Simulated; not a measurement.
# What r²SCAN and PBE0 cost for C4H5FGeN2

C4H5FGeN2 (SMILES Fc1cnc[c]([GeH3])n1) has 13 atoms, and is taken here as neutral and with spin multiplicity 3, which need not be its ground state. A run at the PBE0/def2-SVPD level (221 basis functions) needed 26 s, on 4 threads of an Arm Neoverse V1.

Neighbour distances include: Ge–C 1.97 Å, C–F 1.33 Å, C–N 1.31 to 1.35 Å, C–C 1.40 Å. Single point, run with an electronic-structure code. Settings: def2-SVPD (221 functions); unrestricted. PBE0 took 26 s on 4 threads of an Arm Neoverse V1. Result: energy −2440.46375 hartree.

Another geometry was used too. Neighbour distances include: Ge–C 1.95 Å, C–F 1.34 Å, C–N 1.31 to 1.33 Å, C–C 1.39 Å. Single point, run with an electronic-structure code. Settings: def2-SVP (155 functions); unrestricted; no search from other starts. r²SCAN-D4 took 5.4 s on 4 threads of an Arm Neoverse V1. Result: energy −2440.91248 hartree.

The PBE0/def2-SVPD run was launched with `dft run input.yaml --threads 4 --pin off --max-ram 7830MiB --events-out events.jsonl --progress --plain --runs-dir runs`.

Each time is the wall time of a single run on a shared host, where other jobs can slow it. The times of the program are those of a development build of December 2026. Unless noted, its times include a search for a lower state from other starts. Results belong to these settings; their convergence is not shown here.
